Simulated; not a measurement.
The cost of calculations on CH6N2O

CH6N2O has 10 atoms, and is taken here with a charge of +1 and with spin multiplicity 2. A run at the PBE0/def2-TZVPD level (205 basis functions) needed 4.5 s, on 2 threads of an Intel Xeon 6975P-C (Granite Rapids). Every run below took under ten seconds.

Neighbour distances include: C–O 1.40 Å, C–N 1.44 to 1.46 Å, O–H 0.97 Å, N–H 1.02 Å. Single point, computed with an electronic-structure code. Settings: def2-TZVPD (205 functions); unrestricted. PBE0 took 4.5 s on 2 threads of an Intel Xeon 6975P-C (Granite Rapids). Result: energy −225.94608 hartree.

Another geometry was used too. Neighbour distances include: C–O 1.42 Å, C–N 1.43 Å, O–H 0.96 Å, N–H 1.01 Å. Single point with forces, computed with an electronic-structure code. Settings: def2-SVP (86 functions); unrestricted. LDA took 2.1 s on 2 threads of an AMD EPYC 9B14. Result: energy −224.12590 hartree.

The PBE0/def2-TZVPD run was launched with:
    dft run input.yaml --threads 2 --pin off --max-ram 4350MiB --events-out events.jsonl --progress --plain --runs-dir runs

Each time is the wall time of a single run on a shared host, where other jobs can slow it. The times of the program are those of a development build of December 2026. Unless noted, its times include a search for a lower state from other starts. Results belong to these settings; their convergence is not shown here.
